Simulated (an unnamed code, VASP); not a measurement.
Timings for Rb2NaCoF6: PBE and r²SCAN

The system is a crystal of composition Rb2NaCoF6. A run at the r²SCAN level (10 atoms, 5×5×5 k mesh) finished in 6.7 min in VASP, with 1 MPI rank on an AMD EPYC 7R13 (Zen 3).

Starting cell: 10 atoms, space group Fm-3m, edges of 6.059 Å, angles of 60°, 15.73 Å³ per atom. Relaxation of cell and atoms, computed with the unnamed code. Further output: populations. Settings: plane waves to 420 eV with PAW; an 8×8×8 k mesh; spin-polarised; PBE. Result: relaxed volume 15.82 Å³/atom, no gap, net moment 4.00 μB.

Another cell: 10 atoms, space group Fm-3m, edges of 5.997 Å, angles of 60°, 15.25 Å³ per atom. Single point with forces, stress and fields on a grid, computed with VASP 6.6.1. Settings: plane waves to 660 eV with PAW (Co, F, Na_pv, Rb_sv); a 5×5×5 k mesh; no spin polarisation. r²SCAN took 6.7 min with 1 MPI rank on an AMD EPYC 7R13 (Zen 3). Result: gap 2.19 eV, pressure −6.3 GPa, largest force 1.064 eV/Å.

The forces show that the atoms are well away from equilibrium. The time of r²SCAN includes a first step with PBE, which took 98 s. A busy host probably lengthened the run of r²SCAN.

Each step of the r²SCAN run was launched with:
    mpirun -np 1 vasp_std > vasp.out

Times are wall-clock times, each measured once on a host shared with other jobs, which makes it rough. Gaps are read on the k mesh, which can miss the band edges. Results belong to these settings; their convergence is not shown here.
